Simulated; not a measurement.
# How long does r²SCAN take for CH3GaInN?

CH3GaInN has 7 atoms, and is taken here as neutral and with spin multiplicity 1. A run at the r²SCAN-D4/def2-SVP level (101 basis functions) needed 3.3 s, on 1 thread of an Arm Neoverse V2. Every run below took under ten seconds.

Neighbour distances include: In–N 2.44 Å, Ga–C 2.32 Å, C–N 1.28 Å, N–H 1.03 Å. No bond of normal length joins CH2GaInN and H, which come within 2.34 Å. Single points, run with an electronic-structure code. Hardware for each run: 1 thread of an Arm Neoverse V2.
- r²SCAN-D4 (def2-SVP, 101 functions; no search from other starts; core potential): 3.3 s; energy −2209.28274 hartree, HOMO–LUMO gap 2.21 eV
- HF (STO-3G, 58 functions): 5.4 s; energy −7676.44668 hartree

No cost ratio is given, since the runs differ in settings.

The r²SCAN-D4/def2-SVP run was launched with `dft run input.yaml --threads 1 --pin off --max-ram 2610MiB --events-out events.jsonl --progress --plain --runs-dir runs`.

Each time is the wall time of a single run on a host shared with other jobs, which makes it rough. The times of the program are those of a development build of December 2026. Unless noted, its times include a search for a lower state from other starts. The results hold for the settings shown, and need not be converged.
